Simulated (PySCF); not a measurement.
# How long does PBE0 take for C4H12GeOSi?

C4H12GeOSi (SMILES [SiH3][O][GeH]1[CH2]CC[CH2]1) has 19 atoms, and is taken here as neutral and with spin multiplicity 1. An NMR calculation at the PBE0/pcSseg-1 level (210 basis functions) finished in 31 s in PySCF, on 1 thread of an Arm Neoverse V2.

Neighbour distances include: Ge–O 1.79 Å, Ge–C 1.96 Å, Si–O 1.65 Å, C–C 1.53 to 1.54 Å. NMR calculations, computed with PySCF 2.14.0 (with in-house routines). Settings: pcSseg-1 (210 functions); density fitting. Each one ran with 1 thread of an Arm Neoverse V2.

| Method | Mean C shielding (ppm) | Mean H shielding (ppm) | HOMO–LUMO gap (eV) | Wall time | Notes |
| --- | --- | --- | --- | --- | --- |
| KT2 | 158.8 | 28.54 | 5.73 | 40 s |  |
| PBE0 | 162.1 | 28.72 | 7.93 | 31 s | continuum solvent, water |

No cost ratio is given, since the runs differ in settings.

Times are wall-clock times, each measured once on a host shared with other jobs, which makes it rough. Results belong to these settings; their convergence is not shown here.
